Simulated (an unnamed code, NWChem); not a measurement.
# CH4FOY at 8 levels of theory: results, times and hardware

CH4FOY (SMILES [CH3][Y]([OH])[F]) has 8 atoms, and is taken here as neutral and with spin multiplicity 1. A run at the CCSD(T)/def2-SVP level (93 basis functions) took 62 s in the unnamed code, on 1 thread of an Arm Neoverse V1.

Neighbour distances include: Y–F 2.01 Å, Y–O 2.01 Å, Y–C 2.36 Å, O–H 0.95 Å. Single points, run with the unnamed code. Settings: def2-SVP (93 functions); core potential. Each one ran with 1 thread of an Arm Neoverse V1.

| Method | Energy (hartree) | Correlation energy (hartree) | HOMO–LUMO gap (eV) | Wall time | Notes |
| --- | --- | --- | --- | --- | --- |
| BLYP | −253.79166 | – | 2.48 | 10 s |  |
| PBE | −253.64311 | – | 2.67 | 9.6 s |  |
| r²SCAN | −253.78227 | – | 3.35 | 20 s |  |
| HF | −252.35599 | – | 9.77 | 3.6 s |  |
| PBE0 | −253.63504 | – | 4.68 | 13 s |  |
| MP2 | −253.06361 | −0.70762 | – | 4.2 s | 3 frozen orbitals |
| CCSD(T) | −253.10576 | −0.74977 | – | 62 s | 3 frozen orbitals |

With matching settings and hardware, r²SCAN took about 2.1 times as long as PBE, and MP2 about 0.44 times. A ratio under one can come from fewer iterations or a quieter host. No ratio to PBE is drawn for PBE0 or CCSD(T), since the runs differ in settings. MP2 gives 94 % of the correlation energy of CCSD(T).

The geometry is the same as above. Single points with forces, computed with NWChem 7.3.0. Settings: def2-SVP (93 functions); core potential. Each run used 1 thread of an Intel Xeon 6975P-C (Granite Rapids).

| Method | Energy (hartree) | Correlation energy (hartree) | HOMO–LUMO gap (eV) | Dipole (D) | Notes |
| --- | --- | --- | --- | --- | --- |
| BP86 | −253.92544 | – | – | 2.64 |  |
| HF | −252.35599 | – | 9.77 | 3.05 |  |
| PBE0 | −253.63504 | – | 4.68 | 2.76 |  |
| MP2 | −253.06361 | −0.70762 | – | – | 3 frozen orbitals |

With matching settings and hardware, PBE0 took about as long as BP86. No ratio to BP86 is drawn for MP2, since the runs differ in settings.

The CCSD(T) run was launched with `dft run molecule.yaml --threads 1 --pin off --max-ram 2610MiB --events-out events.jsonl --progress --plain --runs-dir runs`.

Times are wall-clock times, each measured once on a host shared with other jobs, which makes it rough. The unnamed code was a development build of December 2026, and later builds may differ in speed. Unless noted, its times include a search for a lower state from other starts. The results hold for the settings shown, and need not be converged.
